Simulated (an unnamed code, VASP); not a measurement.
# What r²SCAN cost for Au2AgCl3

The system is a crystal of composition Au2AgCl3. A relaxation of cell and atoms at the r²SCAN+rVV10 level (6 atoms, 6×6×4 k mesh) finished in 2.8 min in the unnamed code, on 2 threads of an AMD EPYC 7R13 (Zen 3).

Starting cell: 6 atoms, space group P3m1, edges of 4.131, 4.131 and 9.625 Å, angles of 90°, 90° and 120°, 23.70 Å³ per atom. Relaxation of cell and atoms, computed with the unnamed code. Settings: plane waves to 500 eV with PAW; a 6×6×4 k mesh; no spin polarisation. r²SCAN+rVV10 took 2.8 min on 2 threads of an AMD EPYC 7R13 (Zen 3). Result: relaxed volume 23.23 Å³/atom, no gap.

The cell is the same as at the start above. Single point with forces and stress, run with VASP 6.6.1. Settings: plane waves to 520 eV with PAW (Ag, Au, Cl); a 6×6×2 k mesh; no spin polarisation; PBEsol. Result: no gap, pressure −0.1 GPa, largest force 0.020 eV/Å.

The r²SCAN+rVV10 run was launched with `dft run input.yaml --threads 2 --pin off --max-ram 29491MiB --backend cpu --events-out ev --progress --plain --runs-dir out`.

Each time is the wall time of a single run on a host shared with other jobs, which makes it rough. The times of the unnamed code are those of a development build of December 2026. The results hold for the settings shown, and need not be converged.
